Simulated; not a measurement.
# How long does r²SCAN take for CH5B2N?

CH5B2N has 9 atoms, and is taken here as neutral and with spin multiplicity 1. A run at the r²SCAN-D4/def2-SVP level (81 basis functions) took 1.8 s, on 2 threads of an Intel Xeon at 2.5 GHz (Skylake/Cascade Lake).

Neighbour distances include: C–N 1.77 Å, B–N 1.48 Å, B–C 1.45 Å, N–H 1.01 Å. No bond of normal length joins CH3B2N, H and H, which come within 0.80 Å. Single points, run with an electronic-structure code. Hardware for each run: 2 threads of an Intel Xeon at 2.5 GHz (Skylake/Cascade Lake).
- r²SCAN-D4 (def2-SVP, 81 functions; no search from other starts): 1.8 s; energy −145.23871 hartree, HOMO–LUMO gap 4.45 eV
- HF (STO-3G, 25 functions): 0.31 s; energy −142.63865 hartree

No ratio is drawn from the two times, since the runs differ in settings.

The r²SCAN-D4/def2-SVP run was launched with `dft run input.yaml --threads 2 --pin off --max-ram 4350MiB --events-out events.jsonl --progress --plain --runs-dir runs`.

Times are wall-clock times, each measured once on a host shared with other jobs, which makes it rough. The program was a development build of December 2026, and later builds may differ in speed. Unless noted, its times include a search for a lower state from other starts. Results belong to these settings; their convergence is not shown here.
